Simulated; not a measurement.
# What MP2 and CCSD(T) cost for Ga2H3OCl

Ga2H3OCl (SMILES [OH][Ga]([Cl])[GaH2]) has 7 atoms, and is taken here as neutral and with spin multiplicity 1. A run at the CCSD(T)/def2-SVP level (111 basis functions) finished in 6.6 s, on 2 threads of an Intel Xeon 6975P-C (Granite Rapids). Every run below took under ten seconds.

Neighbour distances include: Ga–Ga 2.46 Å, Ga–Cl 2.17 Å, Ga–O 1.78 Å, Ga–H 1.57 Å. Single points, run with an electronic-structure code. Hardware for each run: 2 threads of an Intel Xeon 6975P-C (Granite Rapids).

| Method | Basis | Energy (hartree) | Correlation energy (hartree) | Wall time | Notes |
| --- | --- | --- | --- | --- | --- |
| MP2 | def2-TZVPP (211 functions) | −4383.62479 | −0.88019 | 3.3 s | 24 frozen orbitals |
| CCSD(T) | def2-SVP (111 functions) | −4382.76252 | −0.77278 | 6.6 s | 24 frozen orbitals |

No cost ratio is given, since the runs differ in settings.

The CCSD(T)/def2-SVP run was launched with `dft run input.yaml --threads 2 --pin off --max-ram 4350MiB --events-out events.jsonl --progress --plain --runs-dir runs`.

Times are wall-clock times, each measured once on a shared host, where other jobs can slow it. The times of the program are those of a development build of December 2026. Unless noted, its times include a search for a lower state from other starts. Results belong to these settings; their convergence is not shown here.
